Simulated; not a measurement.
# What PBE and CCSD(T) cost for CdCl4

CdCl4 has 5 atoms, and is taken here as neutral and with spin multiplicity 1. A run at the CCSD(T)/def2-TZVP level (188 basis functions) needed 94 s, on 4 threads of an Arm Neoverse V2, building on an earlier run. Every run below took under five minutes.

Neighbour distances: Cd–Cl 2.28 Å, Cl–Cl 2.03 Å. No bond of normal length joins CdCl2 and Cl2, which come within 3.30 Å. Single points, computed with an electronic-structure code. Settings: no search from other starts. Each run used 4 threads of an Arm Neoverse V2.

| Method | Basis | Energy (hartree) | Correlation energy (hartree) | HOMO–LUMO gap (eV) | Dipole (D) | Wall time | Notes |
| --- | --- | --- | --- | --- | --- | --- | --- |
| LDA | def2-TZVP (188 functions) | −2002.45147 | – | 2.11 | – | 0.90 s | core potential; started from an earlier run |
| PBE-D4 | def2-TZVP (188 functions) | −2007.94742 | – | 2.11 | 1.40 | 2.0 s | core potential; started from an earlier run; also forces |
| r²SCAN-D4 | def2-TZVP (188 functions) | −2008.62316 | – | 2.47 | – | 3.8 s | core potential; started from an earlier run |
| HF | STO-3G (63 functions) | −7230.07572 | – | 11.28 | – | 0.30 s |  |
| LC-ωPBE | def2-TZVP (188 functions) | −2008.19879 | – | 9.78 | – | 2.2 s | core potential; started from an earlier run |
| PBE0-D4 | def2-TZVP (188 functions) | −2008.07928 | – | 4.53 | – | 3.3 s | core potential; started from an earlier run |
| PBE-QIDH | def2-TZVP (188 functions) | −2007.61377 | – | – | – | 4.5 s | 20 frozen orbitals; core potential; started from an earlier run |
| RPA@PBE | def2-TZVP (188 functions) | −2006.78407 | −1.87858 | – | – | 3.6 s | 20 frozen orbitals; core potential; started from an earlier run |
| CCSD(T) | def2-TZVP (188 functions) | −2006.30894 | −1.32922 | – | – | 94 s | 20 frozen orbitals; core potential; started from an earlier run |

No ratio to PBE-D4/def2-TZVP is drawn for the higher levels, since the runs differ in settings.

The CCSD(T)/def2-TZVP run was launched with `dft run in.yaml --threads 4 --pin off --events-out ev --progress --plain --max-ram 4787MiB`.

Each time is the wall time of a single run on a shared host, where other jobs can slow it. The times of the program are those of a development build of December 2026. The results hold for the settings shown, and need not be converged.
